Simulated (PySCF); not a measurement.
The cost of calculations on C4H4N2Se

C4H4N2Se (SMILES [H]N=Cc1cn[se]c1) has 11 atoms, and is taken here as neutral and with spin multiplicity 1. A TDDFT calculation at the PBE0/def2-SVPD level (193 basis functions) took 27 s in PySCF, on 1 thread of an Arm Neoverse V1.

Neighbour distances include: N–Se 1.78 Å, C–Se 1.84 Å, C–N 1.26 to 1.30 Å, C–C 1.38 to 1.46 Å. TDDFT calculations with polarisability, computed with PySCF 2.14.0 (with in-house routines). Settings: density fitting. Each one ran with 1 thread of an Arm Neoverse V1.

Method  Basis                      Lowest singlet excitation (eV)  HOMO–LUMO gap (eV)  Wall time  Notes
BP86    STO-3G (52 functions)      3.61                            3.38                7.1 s      3 singlets
PBE0    def2-SVPD (193 functions)  4.46                            5.68                27 s       6 singlets and 2 triplets

No cost ratio is given, since the runs differ in settings.

Times are wall-clock times, each measured once on a shared host, where other jobs can slow it. Results belong to these settings; their convergence is not shown here.
